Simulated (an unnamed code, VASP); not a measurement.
What PBE and HSE06 cost for Mg33O32

The system is a supercell of composition Mg33O32 with a charge of +2 per cell. A run at the HSE06 level (65 atoms, 1×1×1 shifted k mesh) took 70 s in the unnamed code, on 8 threads of an AMD EPYC 9R45 (Zen 5).

Cell: 65 atoms, edges of 8.429 Å, angles of 90°, 9.21 Å³ per atom. Single points with forces, populations and analysis of states, computed with the unnamed code. Settings: a 1×1×1 shifted k mesh; no spin polarisation; symmetry off.

Method  Basis        Gap (eV)  Largest force (eV/Å)  Wall time  Hardware
LDA     PAW, 420 eV  5.41      0.133                 2.4 s      1 × NVIDIA H100 + 2 threads, AMD EPYC 7R13 (Zen 3)
PBE     PAW, 420 eV  5.51      0.038                 2.8 s      1 × NVIDIA H100 + 2 threads, AMD EPYC 7R13 (Zen 3)
r²SCAN  PAW, 500 eV  6.35      0.118                 5.1 s      1 × NVIDIA H100 + 2 threads, AMD EPYC 7R13 (Zen 3)
HSE06   PAW, 420 eV  7.27      0.132                 70 s       8 threads, AMD EPYC 9R45 (Zen 5)
PBE0    PAW, 420 eV  8.03      0.142                 19 s       1 × NVIDIA H100 + 2 threads, AMD EPYC 7R13 (Zen 3)

No ratio to PBE is drawn for r²SCAN, HSE06 or PBE0, because of different hardware or settings or a GPU on a shared host. From PBE to HSE06 the gap goes from 5.51 to 7.27 eV.

The cell is the same as above. Single points with forces and stress, run with VASP 6.6.1. Settings: plane waves to 520 eV with PAW (Mg, O); no spin polarisation. Each one ran with 1 MPI rank on an Intel Xeon Platinum 8259CL (Cascade Lake).

Method  k mesh         Largest force (eV/Å)  Notes
PBE     1×1×1 shifted  0.070                 symmetry off
r²SCAN  1×1×1 shifted  0.092                 symmetry off
HSE06   1×1×1          0.125                 PRECFOCK = Fast

The HSE06 (unnamed code) run was launched with:
    dft run in.yaml --threads 8 --pin off --max-ram 13300MiB --runs-dir r --events-out ev --progress --plain

Each time is the wall time of a single run on a host shared with other jobs, which makes it rough. Other jobs may have used the GPU too. The unnamed code was a development build of December 2026, and later builds may differ in speed. Gaps lie between the cell's highest filled and lowest empty level on the k mesh. The 1×1×1 mesh is coarse, and a denser one would cost more. Results belong to these settings; their convergence is not shown here.
